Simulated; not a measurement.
# C4H6Be at 2 levels of theory: results, times and hardware

C4H6Be has 11 atoms, and is taken here as neutral and with spin multiplicity 1. A run at the r²SCAN-D4/def2-SVP level (95 basis functions) finished in 0.76 s, on 2 threads of an Intel Xeon 6975P-C (Granite Rapids). Every run below took under ten seconds.

Neighbour distances: C–C 1.33 to 1.44 Å, Be–C 1.72 to 2.05 Å, C–H 1.08 to 1.09 Å, Be–H 1.28 Å. Single points, run with an electronic-structure code. Each one ran with 2 threads of an Intel Xeon 6975P-C (Granite Rapids).
- r²SCAN-D4 (def2-SVP, 95 functions; no search from other starts): 0.76 s; energy −170.45332 hartree
- HF (STO-3G, 31 functions): 0.10 s; energy −167.43349 hartree

No ratio is drawn from the two times, since the runs differ in settings.

The r²SCAN-D4/def2-SVP run was launched with `dft run input.yaml --threads 2 --pin off --max-ram 4350MiB --events-out events.jsonl --progress --plain --runs-dir runs`.

Times are wall-clock times, each measured once on a host shared with other jobs, which makes it rough. The program was a development build of December 2026, and later builds may differ in speed. Unless noted, its times include a search for a lower state from other starts. Results belong to these settings; their convergence is not shown here.
